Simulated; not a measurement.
Timings for CH7GaO2: PBE, CCSD(T) and more

CH7GaO2 has 11 atoms, and is taken here as neutral and with spin multiplicity 1. A run at the CCSD(T)/def2-TZVPP level (239 basis functions) needed 58 s, on 8 threads of an Intel Xeon Platinum 8488C (Sapphire Rapids). Every run below took under a minute.

Neighbour distances include: Ga–O 1.84 to 2.13 Å, C–O 1.42 Å, Ga–H 1.57 Å, O–H 0.96 to 0.98 Å. The geometry need not be a minimum. Single points, computed with an electronic-structure code. Hardware for each run: 8 threads of an Intel Xeon Platinum 8488C (Sapphire Rapids).

Method     Basis                       Energy (hartree)  Correlation energy (hartree)  HOMO–LUMO gap (eV)  Wall time  Notes
BLYP-D4    def2-TZVPP (239 functions)  −2117.75266       –                             –                   1.0 s
PBE-D4     def2-TZVPP (239 functions)  −2117.21366       –                             –                   0.95 s
B97M-V     def2-TZVPP (239 functions)  −2117.31212       –                             –                   3.6 s
r²SCAN-D4  def2-TZVPP (239 functions)  −2117.61621       –                             –                   2.0 s
HF         STO-3G (40 functions)       −2090.03899       –                             –                   0.15 s
B3LYP-D4   def2-TZVPP (239 functions)  −2117.79613       –                             –                   1.6 s
PBE0-D4    def2-TZVPP (239 functions)  −2117.26178       –                             8.04                1.7 s
ωB97M-V    def2-TZVPP (239 functions)  −2117.53954       –                             –                   3.8 s
B2PLYP     def2-TZVPP (239 functions)  −2117.22253       –                             –                   2.9 s      12 frozen orbitals
MP2        def2-QZVPP (470 functions)  −2116.29031       −1.21797                      –                   13 s       12 frozen orbitals
RPA@PBE    def2-TZVPP (239 functions)  −2116.41494       −1.46128                      –                   2.9 s      12 frozen orbitals
CCSD(T)    def2-TZVPP (239 functions)  −2115.99839       −0.97602                      –                   58 s       12 frozen orbitals

On like hardware and at like settings, B2PLYP/def2-TZVPP took about 2.9 times as long as BLYP-D4/def2-TZVPP, RPA@PBE/def2-TZVPP about 2.9 times and CCSD(T)/def2-TZVPP about 58 times. No ratio to BLYP-D4/def2-TZVPP is drawn for MP2/def2-QZVPP, since the runs differ in settings.

The CCSD(T)/def2-TZVPP run was launched with:
    dft run in.yaml --threads 8 --pin off --events-out ev --progress --plain --max-ram 19148MiB

Each time is the wall time of a single run on a host shared with other jobs, which makes it rough. The times of the program are those of a development build of December 2026. Unless noted, its times include a search for a lower state from other starts. Results belong to these settings; their convergence is not shown here.
